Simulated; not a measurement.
# The cost of calculations on BSiHOF

BSiHOF has 5 atoms, and is taken here with a charge of −1 and with spin multiplicity 1. A run at the r²SCAN-D4/def2-SVPD level (98 basis functions) took 1.3 s, on 1 thread of an Intel Xeon 6975P-C (Granite Rapids). Every run below took under ten seconds.

Neighbour distances: Si–O 1.53 Å, B–F 1.39 Å, B–H 1.31 Å. No bond of normal length joins BHF and SiO, which come within 2.35 Å. Single points, run with an electronic-structure code. Each run used 1 thread of an Intel Xeon 6975P-C (Granite Rapids).

| Method | Basis | Energy (hartree) | HOMO–LUMO gap (eV) | Wall time | Notes |
| --- | --- | --- | --- | --- | --- |
| r²SCAN-D4 | def2-SVPD (98 functions) | −489.65199 | 1.14 | 1.3 s | no search from other starts |
| HF | STO-3G (25 functions) | −482.10730 | – | 0.12 s |  |

No cost ratio is given, since the runs differ in settings. The highest filled level lies above zero in at least one run, where the extra charge is then held only by the finite basis.

The r²SCAN-D4/def2-SVPD run was launched with `dft run input.yaml --threads 1 --pin off --max-ram 2610MiB --events-out events.jsonl --progress --plain --runs-dir runs`.

Each time is the wall time of a single run on a shared host, where other jobs can slow it. The times of the program are those of a development build of December 2026. Unless noted, its times include a search for a lower state from other starts. Results belong to these settings; their convergence is not shown here.
